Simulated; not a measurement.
# Pb8Te3Se5 at 2 levels of theory: results, times and hardware

The system is a periodic cell of composition Pb8Te3Se5. A run at the r²SCAN level (64 atoms, 1×1×1 shifted k mesh) finished in 21 s, on one NVIDIA H100 GPU and 4 threads of an AMD EPYC 7R13 (Zen 3).

Cell: 64 atoms, space group P1, edges of 12.471 Å, angles of 90°, 30.30 Å³ per atom. Single point with forces, populations and analysis of states, computed with an electronic-structure code. Settings: plane waves to 500 eV with PAW; a 1×1×1 shifted k mesh; no spin polarisation; symmetry off. r²SCAN took 21 s on one NVIDIA H100 GPU and 4 threads of an AMD EPYC 7R13 (Zen 3). Result: gap 1.40 eV, largest force 0.024 eV/Å.

Starting cell: 64 atoms, space group P1, edges of 12.458 Å, angles of 90°, 30.21 Å³ per atom. Relaxation of the atoms and part of the cell, computed with an electronic-structure code. Further output: populations. Settings: plane waves to 420 eV with PAW; a 1×1×1 shifted k mesh; no spin polarisation; symmetry off. PBEsol took 19 s on one NVIDIA H100 GPU and 4 threads of an AMD EPYC 7R13 (Zen 3). Result: relaxed volume 30.30 Å³/atom, gap 1.10 eV.

The r²SCAN run was launched with `dft run in.yaml --threads 4 --pin off --max-ram 61750MiB --runs-dir r --events-out ev --progress --plain --backend cuda --devices 0, --max-vram 37GiB`.

Times are wall-clock times, each measured once on a host shared with other jobs, which makes it rough. Other jobs may have used the GPU too. The times of the program are those of a development build of December 2026. Gaps are read on the k mesh, which can miss the band edges. Results belong to these settings; their convergence is not shown here.
